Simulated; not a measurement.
# The cost of calculations on GaBi

The system is a crystal of composition GaBi. A run at the HSE06 level (4 atoms, 6×6×4 k mesh) took 2.3 min, on 2 threads of an Arm Neoverse N1. Every run below took under five minutes.

Cell: 4 atoms, space group P6_3/mmc, edges of 4.298, 4.298 and 6.636 Å, angles of 90°, 90° and 120°, 26.55 Å³ per atom. Single points with forces and stress, run with an electronic-structure code. Settings: no spin polarisation.

| Method | Basis | k mesh | Gap (eV) | Pressure (GPa) | Wall time | Hardware | Notes |
| --- | --- | --- | --- | --- | --- | --- | --- |
| PBE | PAW, 420 eV | 12×12×4 | none | 1.8 | 16 s | 2 threads, Arm Neoverse N1 | also bands on a path |
| r²SCAN | PAW, 500 eV | 6×6×4 | none | 0.0 | 3.8 s | 4 threads, Arm Neoverse V1 |  |
| HSE06 | PAW, 420 eV | 6×6×4 | none | −0.1 | 2.3 min | 2 threads, Arm Neoverse N1 | also fields on a grid |

No ratio to PBE is drawn for r²SCAN or HSE06, since the runs differ in hardware or settings.

Starting cell: 4 atoms, space group P6_3/mmc, edges of 4.325, 4.325 and 6.758 Å, angles of 90°, 90° and 120°, 27.37 Å³ per atom. Relaxation of cell and atoms, run with an electronic-structure code. Further output: fields on a grid. Settings: plane waves to 500 eV with PAW; a 6×6×4 k mesh; no spin polarisation. r²SCAN took 51 s on 2 threads of an Arm Neoverse N1. Result: relaxed volume 26.55 Å³/atom, no gap.

The HSE06 run was launched with `dft run input.yaml --threads 2 --pin off --max-ram 2211MiB --backend cpu --events-out ev --progress --plain --runs-dir out`.

Each time is the wall time of a single run on a shared host, where other jobs can slow it. The times of the program are those of a development build of December 2026. Results belong to these settings; their convergence is not shown here.
